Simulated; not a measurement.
# Sn8O16F: results and run times by method

The system is a supercell of composition Sn8O16F with a charge of +1 per cell. A run at the HSE06 level (25 atoms, 1×1×1 shifted k mesh) finished in 16 s, on 8 threads of an Arm Neoverse V2, building on an earlier run. Every run below took under a minute.

Cell: 25 atoms, edges of 6.827, 6.827 and 6.476 Å, angles of 90°, 12.07 Å³ per atom. Single points with forces, computed with an electronic-structure code. Settings: a 1×1×1 shifted k mesh; no spin polarisation. Hardware for each run: 8 threads of an Arm Neoverse V2.
- PBE (plane waves to 550 eV with PAW (an earlier set)): 2.6 s; gap 1.27 eV, largest force 0.019 eV/Å
- r²SCAN (plane waves to 500 eV with PAW (an earlier set)): 3.2 s; gap 1.55 eV, largest force 0.190 eV/Å
- HSE06 (plane waves to 420 eV with PAW (an earlier set); started from an earlier run; also populations and analysis of states): 16 s; gap 2.90 eV, largest force 0.632 eV/Å

No ratio to PBE is drawn for r²SCAN or HSE06, since the runs differ in settings. At one k point in this cell, the results of HSE06 may be off.

The HSE06 run was launched with `dft run input.yaml --threads 8 --pin off --max-ram 18841MiB --backend cpu --events-out ev --progress --plain --runs-dir out`.

Each time is the wall time of a single run on a shared host, where other jobs can slow it. The program was a development build of December 2026, and later builds may differ in speed. Gaps lie between the cell's highest filled and lowest empty level on the k mesh. The 1×1×1 mesh is coarse, and a denser one would cost more. Results belong to these settings; their convergence is not shown here.
